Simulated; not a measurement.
# C2H9ClSi2: results and run times by method

C2H9ClSi2 (SMILES C[SiH2][SiH](C)Cl) has 14 atoms, and is taken here as neutral and with spin multiplicity 1. A run at the CCSD(T)/def2-TZVPP level (314 basis functions) needed 4.2 s, on one NVIDIA H100 GPU and 2 threads of an AMD EPYC 7R13 (Zen 3). Every run below took under ten seconds.

Neighbour distances include: Si–Cl 2.08 Å, Si–Si 2.34 Å, Si–C 1.86 to 1.87 Å, Si–H 1.49 Å. Single points, run with an electronic-structure code. Hardware for each run: one NVIDIA H100 GPU and 2 threads of an AMD EPYC 7R13 (Zen 3).

| Method | Basis | Energy (hartree) | Correlation energy (hartree) | HOMO–LUMO gap (eV) | Dipole (D) | Wall time | Notes |
| --- | --- | --- | --- | --- | --- | --- | --- |
| PBE-D4 | def2-TZVPP (314 functions) | −1120.34864 | – | 5.54 | 1.29 | 1.9 s | also forces |
| r²SCAN-D4 | def2-TZVPP (314 functions) | −1120.81876 | – | 6.11 | 1.36 | 2.1 s | also forces |
| PBE0-D4 | def2-TZVPP (314 functions) | −1120.46386 | – | 7.54 | – | 1.5 s |  |
| ωB97M-V | def2-TZVPP (314 functions) | −1120.82350 | – | 11.25 | 1.39 | 3.0 s | also forces |
| ωB97X-V | def2-TZVPP (314 functions) | −1120.77089 | – | 11.80 | – | 2.1 s |  |
| B2PLYP | def2-TZVPP (314 functions) | −1120.49412 | – | – | – | 2.2 s | 17 frozen orbitals |
| MP2 | def2-QZVPP (594 functions) | −1119.37244 | −0.85700 | – | – | 3.1 s | 17 frozen orbitals |
| CCSD(T) | def2-TZVPP (314 functions) | −1119.38664 | −0.90570 | – | – | 4.2 s | 17 frozen orbitals |

No ratio to PBE-D4/def2-TZVPP is drawn for the higher levels, because of different settings or a GPU on a shared host.

The CCSD(T)/def2-TZVPP run was launched with `dft run in.yaml --threads 2 --pin off --events-out ev --progress --plain --max-ram 22528MiB --backend cuda --devices 0, --max-vram 18GiB`.

Times are wall-clock times, each measured once on a shared host, where other jobs can slow it. Other jobs may have used the GPU too. The program was a development build of December 2026, and later builds may differ in speed. Unless noted, its times include a search for a lower state from other starts. The results hold for the settings shown, and need not be converged.
